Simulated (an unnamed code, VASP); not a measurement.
# Timings for Cs2AgTlBr6: PBE and r²SCAN

The system is a crystal of composition Cs2AgTlBr6. A run at the r²SCAN level (10 atoms, 5×5×5 k mesh) needed 17 min in VASP, with 1 MPI rank on an Intel Xeon.

Starting cell: 10 atoms, space group Fm-3m, edges of 7.883 Å, angles of 60°, 34.64 Å³ per atom. Relaxation of cell and atoms, run with the unnamed code. Settings: plane waves to 420 eV with PAW; a 6×6×6 k mesh; no spin polarisation; PBE. Result: relaxed volume 36.07 Å³/atom, no gap.

Another cell: 10 atoms, space group Fm-3m, edges of 7.978 Å, angles of 60°, 35.91 Å³ per atom. Single point with forces and stress, run with VASP 6.6.1. Settings: plane waves to 550 eV with PAW (Ag, Br, Cs_sv, Tl_d); a 5×5×5 k mesh; no spin polarisation. r²SCAN took 17 min with 1 MPI rank on an Intel Xeon. Result: no gap, pressure −0.8 GPa, largest force 0.024 eV/Å.

The time of r²SCAN includes a first step with PBE, which took 3.7 min.

Each step of the r²SCAN run was launched with `mpirun -np 1 vasp_std > vasp.out`.

Times are wall-clock times, each measured once on a shared host, where other jobs can slow it. The unnamed code was a development build of December 2026. The results hold for the settings shown, and need not be converged.
